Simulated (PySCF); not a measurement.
# Timings for WSiH3OF5: PBE, CCSD(T) and more

WSiH3OF5 has 11 atoms, and is taken here as neutral and with spin multiplicity 1. A run at the CCSD(T)/def2-SVP level (149 basis functions) finished in 8.2 min in PySCF, on 2 threads of an Intel Xeon 6975P-C (Granite Rapids).

Neighbour distances: W–F 1.85 Å, W–O 1.83 Å, Si–O 1.67 Å, Si–H 1.48 Å. Single points, run with PySCF 2.14.0. Settings: density fitting; core potential. Each one ran with 2 threads of an Intel Xeon 6975P-C (Granite Rapids).

| Method | Basis | Energy (hartree) | Correlation energy (hartree) | HOMO–LUMO gap (eV) | Dipole (D) | Wall time | Notes |
| --- | --- | --- | --- | --- | --- | --- | --- |
| PBE-D4 | def2-TZVPP (326 functions) | −932.81209 | – | 4.41 | 3.82 | 47 s |  |
| SVWN5 | def2-TZVPP (326 functions) | −928.52712 | – | 4.27 | 4.00 | 33 s |  |
| r²SCAN-D4 | def2-TZVPP (326 functions) | −933.24374 | – | 4.74 | 3.87 | 70 s |  |
| B3LYP-D4 | def2-TZVPP (326 functions) | −933.50687 | – | 6.04 | 4.00 | 34 s |  |
| PBE0-D4 | def2-TZVPP (326 functions) | −932.75479 | – | 6.49 | 3.99 | 33 s |  |
| ωB97M-V | def2-TZVPP (326 functions) | −933.18316 | – | 10.93 | 3.84 | 2.4 min |  |
| B2PLYP | def2-TZVPP (326 functions) | −932.89177 | – | – | – | 38 s | 12 frozen orbitals |
| MP2 | def2-TZVPP (326 functions) | −931.77305 | −2.08023 | – | – | 14 s | 12 frozen orbitals |
| CCSD(T) | def2-SVP (149 functions) | −930.42443 | −1.61609 | – | – | 8.2 min | 12 frozen orbitals |

On like hardware and at like settings, ωB97M-V/def2-TZVPP took about 3.1 times as long as PBE-D4/def2-TZVPP, B2PLYP/def2-TZVPP about 0.81 times and MP2/def2-TZVPP about 0.30 times. A ratio under one can come from fewer iterations or a quieter host. No ratio to PBE-D4/def2-TZVPP is drawn for CCSD(T)/def2-SVP, since the runs differ in settings.

The CCSD(T)/def2-SVP run was launched with `python input.py`.

Times are wall-clock times, each measured once on a shared host, where other jobs can slow it. Results belong to these settings; their convergence is not shown here.
